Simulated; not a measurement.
# How long does CCSD(T) take for Ga2BH2F?

Ga2BH2F (SMILES [F][Ga]1[BH][GaH]1) has 6 atoms, and is taken here as neutral and with spin multiplicity 1. A run at the CCSD(T)/def2-TZVPP level (186 basis functions) needed 2.3 min, on 2 threads of an Arm Neoverse V1. Every run below took under five minutes.

Neighbour distances include: Ga–Ga 2.91 Å, Ga–F 1.74 Å, Ga–B 1.93 to 1.95 Å, Ga–H 1.56 Å. Single points, computed with an electronic-structure code. Each run used 2 threads of an Arm Neoverse V1.

| Method | Basis | Energy (hartree) | Correlation energy (hartree) | HOMO–LUMO gap (eV) | Dipole (D) | Wall time | Notes |
| --- | --- | --- | --- | --- | --- | --- | --- |
| LDA | def2-TZVPP (186 functions) | −3968.66808 | – | 1.71 | – | 1.7 s |  |
| revPBE-D4 | def2-TZVPP (186 functions) | −3975.33540 | – | 1.83 | – | 3.0 s |  |
| B97M-V | def2-TZVPP (186 functions) | −3974.87575 | – | 1.96 | – | 15 s |  |
| r²SCAN-D4 | def2-TZVPP (186 functions) | −3975.56071 | – | 2.12 | 1.83 | 8.0 s | also forces |
| BHLYP-D4 | def2-TZVPP (186 functions) | −3975.53394 | – | 4.67 | – | 6.0 s |  |
| HSE06-D4 | def2-TZVPP (186 functions) | −3974.99613 | – | 2.55 | – | 5.5 s |  |
| PBE0-D4 | def2-TZVPP (186 functions) | −3975.00273 | – | 3.30 | – | 4.9 s |  |
| B2PLYP | def2-TZVPP (186 functions) | −3974.82855 | – | – | – | 9.0 s | 20 frozen orbitals |
| MP2 | def2-QZVPP (352 functions) | −3973.21407 | −1.33354 | – | – | 32 s | 20 frozen orbitals |
| RPA@PBE | def2-TZVPP (186 functions) | −3972.95553 | −1.24311 | – | – | 8.5 s | 20 frozen orbitals |
| CCSD(T) | def2-TZVPP (186 functions) | −3972.63768 | −0.84319 | – | – | 2.3 min | 20 frozen orbitals |

At the same numerical settings on the same kind of machine, B2PLYP/def2-TZVPP took about 5.3 times as long as LDA/def2-TZVPP, RPA@PBE/def2-TZVPP about 5.0 times and CCSD(T)/def2-TZVPP about 82 times. No ratio to LDA/def2-TZVPP is drawn for r²SCAN-D4/def2-TZVPP or MP2/def2-QZVPP, since the runs differ in settings.

The CCSD(T)/def2-TZVPP run was launched with `dft run in.yaml --threads 2 --pin off --events-out ev --progress --plain --max-ram 4352MiB`.

Times are wall-clock times, each measured once on a host shared with other jobs, which makes it rough. The program was a development build of December 2026, and later builds may differ in speed. Unless noted, its times include a search for a lower state from other starts. Results belong to these settings; their convergence is not shown here.
